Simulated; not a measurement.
# C6H4N2S at 3 levels of theory: results, times and hardware

C6H4N2S (SMILES C=Cc1nscc1C#N) has 13 atoms, and is taken here as neutral and with spin multiplicity 1. A run at the CCSD(T)/def2-SVP level (150 basis functions) needed 36 s, on 4 threads of an Arm Neoverse V2. Every run below took under a minute.

Neighbour distances include: N–S 1.67 Å, C–S 1.71 Å, C–N 1.17 to 1.33 Å, C–C 1.35 to 1.47 Å. Single points, run with an electronic-structure code. Hardware for each run: 4 threads of an Arm Neoverse V2.
- MP2 (def2-TZVPP, 346 functions; 13 frozen orbitals): 11 s; energy −737.54125 hartree, correlation energy −1.49612 hartree
- CCSD(T) (def2-SVP, 150 functions; 13 frozen orbitals): 36 s; energy −736.83914 hartree, correlation energy −1.32196 hartree

No cost ratio is given, since the runs differ in settings.

Another geometry was used too. Neighbour distances include: N–S 1.62 Å, C–S 1.71 Å, C–N 1.15 to 1.31 Å, C–C 1.33 to 1.45 Å. Single point, computed with an electronic-structure code. Settings: def2-SVP (150 functions); no search from other starts. r²SCAN-D4 took 2.3 s on 4 threads of an Arm Neoverse V2. Result: energy −738.09067 hartree.

The CCSD(T)/def2-SVP run was launched with `dft run input.yaml --threads 4 --pin off --max-ram 7830MiB --events-out events.jsonl --progress --plain --runs-dir runs`.

Times are wall-clock times, each measured once on a host shared with other jobs, which makes it rough. The times of the program are those of a development build of December 2026. Unless noted, its times include a search for a lower state from other starts. The results hold for the settings shown, and need not be converged.
